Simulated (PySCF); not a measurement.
# C8H10 at 2 levels of theory: results, times and hardware

C8H10 (SMILES CC1=CC=CCC=C1) has 18 atoms, and is taken here as neutral and with spin multiplicity 1. An NMR calculation at the BHandHLYP/pcSseg-1 level (186 basis functions) needed 23 s in PySCF, on 1 thread of an Arm Neoverse V1.

Neighbour distances: C–C 1.35 to 1.51 Å, C–H 1.09 to 1.11 Å. NMR calculations, run with PySCF 2.14.0 (with in-house routines). Settings: pcSseg-1 (186 functions); density fitting; continuum solvent, chloroform. Each one ran with 1 thread of an Arm Neoverse V1.

| Method | Mean C shielding (ppm) | Mean H shielding (ppm) | HOMO–LUMO gap (eV) | Wall time |
| --- | --- | --- | --- | --- |
| BP86 | 72.9 | 27.10 | 3.52 | 20 s |
| BHandHLYP | 74.8 | 27.33 | 7.21 | 23 s |

With matching settings and hardware, BHandHLYP took about 1.1 times as long as BP86.

Each time is the wall time of a single run on a shared host, where other jobs can slow it. The results hold for the settings shown, and need not be converged.
